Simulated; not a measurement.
# What HF and r²SCAN cost for C2H6AlLiO

C2H6AlLiO has 11 atoms, and is taken here as neutral and with spin multiplicity 1. A run at the r²SCAN-D4/def2-SVP level (99 basis functions) needed 2.3 s, on 2 threads of an Arm Neoverse V1.

Neighbour distances include: Al–O 1.81 Å, Al–C 2.03 to 2.37 Å, Li–Al 2.58 Å, C–O 1.45 Å. Single points, run with an electronic-structure code. Each one ran with 2 threads of an Arm Neoverse V1.

| Method | Basis | Energy (hartree) | Wall time | Notes |
| --- | --- | --- | --- | --- |
| r²SCAN-D4 | def2-SVP (99 functions) | −404.73472 | 2.3 s | no search from other starts |
| HF | STO-3G (35 functions) | −398.57842 | 0.14 s |  |

No ratio is drawn from the two times, since the runs differ in settings.

The r²SCAN-D4/def2-SVP run was launched with `dft run input.yaml --threads 2 --pin off --max-ram 4350MiB --events-out events.jsonl --progress --plain --runs-dir runs`.

Times are wall-clock times, each measured once on a host shared with other jobs, which makes it rough. The times of the program are those of a development build of December 2026. Unless noted, its times include a search for a lower state from other starts. The results hold for the settings shown, and need not be converged.
